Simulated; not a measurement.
Al6As: results and run times by method

Al6As has 7 atoms, and is taken here with a charge of +1 and with spin multiplicity 1. A run at the CCSD(T)/def2-SVP level (140 basis functions) needed 20 s, on 4 threads of an Arm Neoverse V2, building on an earlier run.

Neighbour distances: Al–As 2.44 to 2.57 Å, Al–Al 2.56 to 3.01 Å. Single points, run with an electronic-structure code. Settings: no search from other starts. Hardware for each run: 4 threads of an Arm Neoverse V2.

Method        Basis                      Energy (hartree)  Correlation energy (hartree)  HOMO–LUMO gap (eV)  Wall time  Notes
PBE-D4        def2-TZVP (270 functions)  −3689.22937       –                             0.72                6.0 s      started from an earlier run
CAM-B3LYP-D4  def2-TZVP (270 functions)  −3690.40275       –                             3.61                14 s       started from an earlier run
PBE0-D4       def2-TZVP (270 functions)  −3689.39609       –                             1.87                11 s
CCSD(T)       def2-SVP (140 functions)   −3685.37909       −0.70060                      –                   20 s       39 frozen orbitals; started from an earlier run

No ratio to PBE-D4/def2-TZVP is drawn for CAM-B3LYP-D4/def2-TZVP, PBE0-D4/def2-TZVP or CCSD(T)/def2-SVP, because of different settings or a start from an earlier run.

The CCSD(T)/def2-SVP run was launched with:
    dft run in.yaml --threads 4 --pin off --events-out ev --progress --plain --max-ram 4787MiB

Each time is the wall time of a single run on a shared host, where other jobs can slow it. The times of the program are those of a development build of December 2026. Results belong to these settings; their convergence is not shown here.
